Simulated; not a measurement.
# What PBE and RPA@PBE cost for Ag4

Ag4 has 4 atoms, and is taken here as neutral and with spin multiplicity 5, which need not be its ground state. A run at the RPA@PBE/def2-TZVP level (160 basis functions) needed 6.0 s, on 4 threads of an Intel Xeon Platinum 8581C (Emerald Rapids), building on an earlier run. Every run below took under a minute.

Neighbour distances: Ag–Ag 2.96 Å. Single points, computed with an electronic-structure code. Settings: def2-TZVP (160 functions); unrestricted; no search from other starts; core potential; started from an earlier run. Hardware for each run: 4 threads of an Intel Xeon Platinum 8581C (Emerald Rapids).

| Method | Energy (hartree) | Correlation energy (hartree) | Wall time | Notes |
| --- | --- | --- | --- | --- |
| PBE-D4 | −587.97838 | – | 2.2 s |  |
| r²SCAN-D4 | −588.11937 | – | 4.5 s |  |
| HF | −584.43883 | – | 2.1 s |  |
| B3LYP-D4 | −588.13869 | – | 3.3 s |  |
| PBE0-D4 | −587.89630 | – | 4.2 s |  |
| ωB97M-V | −587.62126 | – | 11 s |  |
| MP2 | −586.32543 | −1.88661 | 2.9 s | no frozen orbitals |
| RPA@PBE | −586.81333 | −2.48600 | 6.0 s | no frozen orbitals |

No ratio to PBE-D4 is drawn for the higher levels, because of a start from an earlier run.

The RPA@PBE run was launched with `dft run in.yaml --threads 4 --pin off --events-out ev --progress --plain --max-ram 3916MiB`.

Times are wall-clock times, each measured once on a shared host, where other jobs can slow it. The program was a development build of December 2026, and later builds may differ in speed. Results belong to these settings; their convergence is not shown here.
